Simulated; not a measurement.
# CH2AlPSn at 2 levels of theory: results, times and hardware

CH2AlPSn has 6 atoms, and is taken here as neutral and with spin multiplicity 1. A run at the r²SCAN-D4/def2-SVP level (86 basis functions) finished in 2.2 s, on 1 thread of an Arm Neoverse V2.

Neighbour distances include: Al–Sn 2.71 Å, Sn–C 2.16 Å, C–P 1.60 Å, Al–C 2.19 Å. Single points, run with an electronic-structure code. Each run used 1 thread of an Arm Neoverse V2.
- r²SCAN-D4 (def2-SVP, 86 functions; no search from other starts; core potential): 2.2 s; energy −837.11528 hartree
- HF (STO-3G, 52 functions): 0.64 s; energy −6577.65494 hartree

No ratio is drawn from the two times, since the runs differ in settings.

The r²SCAN-D4/def2-SVP run was launched with `dft run input.yaml --threads 1 --pin off --max-ram 2610MiB --events-out events.jsonl --progress --plain --runs-dir runs`.

Each time is the wall time of a single run on a host shared with other jobs, which makes it rough. The program was a development build of December 2026, and later builds may differ in speed. Unless noted, its times include a search for a lower state from other starts. Results belong to these settings; their convergence is not shown here.
